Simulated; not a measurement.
# How long does r²SCAN take for C2H4FNaSn?

C2H4FNaSn has 9 atoms, and is taken here as neutral and with spin multiplicity 1. A run at the r²SCAN-D4/def2-SVP level (103 basis functions) finished in 1.8 s, on 2 threads of an Arm Neoverse V2. Every run below took under ten seconds.

Neighbour distances include: Na–Sn 3.14 Å, Sn–F 2.29 Å, Sn–C 2.23 Å, Na–F 1.83 Å. Single points, run with an electronic-structure code. Hardware for each run: 2 threads of an Arm Neoverse V2.
- r²SCAN-D4 (def2-SVP, 103 functions; no search from other starts; core potential): 1.8 s; energy −554.84476 hartree
- HF (STO-3G, 55 functions): 0.42 s; energy −6298.31387 hartree

No cost ratio is given, since the runs differ in settings.

The r²SCAN-D4/def2-SVP run was launched with `dft run input.yaml --threads 2 --pin off --max-ram 4350MiB --events-out events.jsonl --progress --plain --runs-dir runs`.

Each time is the wall time of a single run on a host shared with other jobs, which makes it rough. The times of the program are those of a development build of December 2026. Unless noted, its times include a search for a lower state from other starts. The results hold for the settings shown, and need not be converged.
